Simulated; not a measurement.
# Timings for P2F: PBE, CCSD(T) and more

P2F has 3 atoms, and is taken here as neutral and with spin multiplicity 6, which need not be its ground state. A run at the CCSD(T)/def2-QZVPP level (197 basis functions) needed 53 s, on 4 threads of an Arm Neoverse V1. Every run below took under five minutes.

Neighbour distances: P–P 2.28 Å, P–F 1.61 Å. Single points, computed with an electronic-structure code. Settings: unrestricted.

| Method | Basis | Energy (hartree) | Correlation energy (hartree) | Dipole (D) | Wall time | Hardware | Notes |
| --- | --- | --- | --- | --- | --- | --- | --- |
| BLYP | cc-pVDZ (50 functions) | −782.29420 | – | – | 5.5 s | 1 thread, Intel Xeon at 2.5 GHz |  |
| PBE | cc-pVDZ (50 functions) | −781.89874 | – | – | 6.5 s | 1 thread, Intel Xeon at 2.5 GHz |  |
| B97M-V | cc-pVDZ (50 functions) | −782.08437 | – | – | 18 s | 1 thread, Intel Xeon at 2.5 GHz |  |
| r²SCAN | cc-pVDZ (50 functions) | −782.21476 | – | 1.05 | 15 s | 1 thread, Intel Xeon at 2.5 GHz | also forces |
| HF | cc-pVDZ (50 functions) | −780.73523 | – | – | 4.2 s | 1 thread, Intel Xeon at 2.5 GHz |  |
| B3LYP | cc-pVDZ (50 functions) | −782.33141 | – | – | 6.0 s | 1 thread, Intel Xeon at 2.5 GHz |  |
| PBE0 | cc-pVDZ (50 functions) | −781.95424 | – | 1.16 | 7.0 s | 1 thread, Intel Xeon at 2.5 GHz | also forces |
| ωB97M-V | cc-pVDZ (50 functions) | −782.23096 | – | 1.18 | 21 s | 1 thread, Intel Xeon at 2.5 GHz | also forces |
| B2PLYP | cc-pVDZ (50 functions) | −781.96842 | – | – | 6.0 s | 1 thread, Intel Xeon at 2.5 GHz | 11 frozen orbitals |
| RPA@PBE | cc-pVDZ (50 functions) | −781.27043 | −0.57126 | – | 9.0 s | 1 thread, Intel Xeon at 2.5 GHz | 11 frozen orbitals |
| CCSD(T) | cc-pVDZ (50 functions) | −781.11865 | −0.38343 | – | 25 s | 1 thread, Intel Xeon at 2.5 GHz | 11 frozen orbitals; also forces |
| CCSD(T) | def2-TZVPP (115 functions) | −781.30999 | −0.50616 | – | 18 s | 1 × NVIDIA H100 + 2 threads, AMD EPYC 7R13 (Zen 3) | 11 frozen orbitals |
| CCSD(T) | def2-QZVPP (197 functions) | −781.37577 | −0.54664 | – | 53 s | 4 threads, Arm Neoverse V1 | 11 frozen orbitals |
| CCSDT(Q) | cc-pVDZ (50 functions) | −781.12083 | −0.38560 | – | 2.9 min | 1 thread, Intel Xeon at 2.5 GHz | 11 frozen orbitals |

No ratio to PBE/cc-pVDZ is drawn for the higher levels, because of different hardware or settings or searches for a lower state. CCSDT(Q)/cc-pVDZ lies 2.18 millihartree below CCSD(T)/cc-pVDZ. A busy host probably lengthened the run of PBE/cc-pVDZ.

The CCSD(T)/def2-QZVPP run was launched with `dft run in.yaml --threads 4 --pin off --events-out ev --progress --plain --max-ram 9574MiB`.

Times are wall-clock times, each measured once on a shared host, where other jobs can slow it. Other jobs may have used the GPU too. The times of the program are those of a development build of December 2026. Unless noted, its times include a search for a lower state from other starts. Results belong to these settings; their convergence is not shown here.
